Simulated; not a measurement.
# Timings for C7H8Cl: r²SCAN, CCSD(T) and more

C7H8Cl (SMILES C=CC1=C[C+](Cl)CC1) has 16 atoms, and is taken here with a charge of +1 and with spin multiplicity 1. A run at the CCSD(T)/def2-SVP level (156 basis functions) needed 52 s, on 4 threads of an Arm Neoverse V1.

Neighbour distances: C–Cl 1.67 Å, C–C 1.36 to 1.53 Å, C–H 1.09 to 1.11 Å. Single points, run with an electronic-structure code. Each one ran with 4 threads of an Arm Neoverse V1.
- MP2 (def2-TZVPP, 371 functions; 12 frozen orbitals): 15 s; energy −730.35409 hartree, correlation energy −1.28243 hartree
- CCSD(T) (def2-SVP, 156 functions; 12 frozen orbitals): 52 s; energy −729.76969 hartree, correlation energy −1.15427 hartree

No ratio is drawn from the two times, since the runs differ in settings.

Another geometry was used too. Neighbour distances: C–Cl 1.66 Å, C–C 1.34 to 1.53 Å, C–H 1.08 to 1.09 Å. Single point, run with an electronic-structure code. Settings: def2-SVP (156 functions); no search from other starts. r²SCAN-D4 took 2.8 s on 4 threads of an Arm Neoverse V1. Result: energy −730.93076 hartree.

The CCSD(T)/def2-SVP run was launched with `dft run input.yaml --threads 4 --pin off --max-ram 7830MiB --events-out events.jsonl --progress --plain --runs-dir runs`.

Times are wall-clock times, each measured once on a host shared with other jobs, which makes it rough. The program was a development build of December 2026, and later builds may differ in speed. Unless noted, its times include a search for a lower state from other starts. The results hold for the settings shown, and need not be converged.
